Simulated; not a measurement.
# NiTe at 2 levels of theory: results, times and hardware

The system is a crystal of composition NiTe. A run at the r²SCAN level (4 atoms, 6×6×4 k mesh) needed 3.5 min, on 1 thread of an Intel Xeon 6975P-C (Granite Rapids). Every run below took under ten minutes.

Starting cell: 4 atoms, space group P6_3mc, edges of 4.403, 4.403 and 7.171 Å, angles of 90°, 90° and 120°, 30.10 Å³ per atom. Relaxation of cell and atoms, run with an electronic-structure code. Further output: DOS, Bader charges, populations and fields on a grid. Settings: plane waves to 420 eV with fully relativistic PAW; a 7×7×4 k mesh; noncollinear spin; started from an earlier run. PBE+SOC took 6.6 min on 2 threads of an Arm Neoverse V2. Result: relaxed volume 23.39 Å³/atom, no gap.

Another cell: 4 atoms, space group P6_3mc, edges of 4.387, 4.387 and 7.144 Å, angles of 90°, 90° and 120°, 29.77 Å³ per atom. Single point with forces, stress and populations, computed with an electronic-structure code. Settings: plane waves to 500 eV with PAW; a 6×6×4 k mesh; spin-polarised. r²SCAN took 3.5 min on 1 thread of an Intel Xeon 6975P-C (Granite Rapids). Result: no gap, pressure −7.2 GPa, largest force 0.149 eV/Å, net moment 3.15 μB.

The r²SCAN run was launched with `dft run input.yaml --threads 1 --pin off --max-ram 2560MiB --backend cpu --events-out ev --progress --plain --runs-dir out`.

Times are wall-clock times, each measured once on a host shared with other jobs, which makes it rough. The program was a development build of December 2026, and later builds may differ in speed. Some runs may not have reached the lowest state. The results hold for the settings shown, and need not be converged.
